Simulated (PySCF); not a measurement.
# C7H6F: results and run times by method

C7H6F (SMILES [CH2+]c1ccc(F)cc1) has 14 atoms, and is taken here with a charge of +1 and with spin multiplicity 1. An NMR calculation at the PBE0/pcSseg-1 level (166 basis functions) needed 23 s in PySCF, on 1 thread of an Arm Neoverse V1.

Neighbour distances: C–F 1.33 Å, C–C 1.36 to 1.45 Å, C–H 1.06 to 1.14 Å. TDDFT calculation with polarisability, computed with PySCF 2.14.0 (with in-house routines). Settings: def2-SVPD (211 functions); density fitting. ωB97X-D (5 singlets and 2 triplets) took 37 s on 1 thread of an Arm Neoverse V1. Result: lowest singlet excitation 3.05 eV, HOMO–LUMO gap 7.32 eV.

The geometry is the same as above. NMR calculation with field gradients and a triplet excitation, run with PySCF 2.14.0 (with in-house routines). Settings: pcSseg-1 (166 functions); density fitting. PBE0 took 23 s on 1 thread of an Arm Neoverse V1. Result: mean C shielding 16.4 ppm, mean H shielding 22.23 ppm, HOMO–LUMO gap 3.89 eV.

Times are wall-clock times, each measured once on a shared host, where other jobs can slow it. The results hold for the settings shown, and need not be converged.
